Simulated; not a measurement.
# The cost of calculations on CH4BeOS

CH4BeOS (SMILES [BeH-]1[OH+]C[S]1) has 8 atoms, and is taken here as neutral and with spin multiplicity 1. A run at the r²SCAN-D4/def2-SVP level (75 basis functions) finished in 2.1 s, on 1 thread of an Arm Neoverse V1. Every run below took under ten seconds.

Neighbour distances include: C–S 1.80 Å, Be–S 1.97 Å, C–O 1.42 Å, Be–O 1.61 Å. Single points, computed with an electronic-structure code. Each one ran with 1 thread of an Arm Neoverse V1.

| Method | Basis | Energy (hartree) | Wall time | Notes |
| --- | --- | --- | --- | --- |
| r²SCAN-D4 | def2-SVP (75 functions) | −528.36237 | 2.1 s | no search from other starts |
| HF | STO-3G (28 functions) | −521.26608 | 0.14 s |  |

No ratio is drawn from the two times, since the runs differ in settings.

The r²SCAN-D4/def2-SVP run was launched with `dft run input.yaml --threads 1 --pin off --max-ram 2610MiB --events-out events.jsonl --progress --plain --runs-dir runs`.

Each time is the wall time of a single run on a host shared with other jobs, which makes it rough. The program was a development build of December 2026, and later builds may differ in speed. Unless noted, its times include a search for a lower state from other starts. Results belong to these settings; their convergence is not shown here.
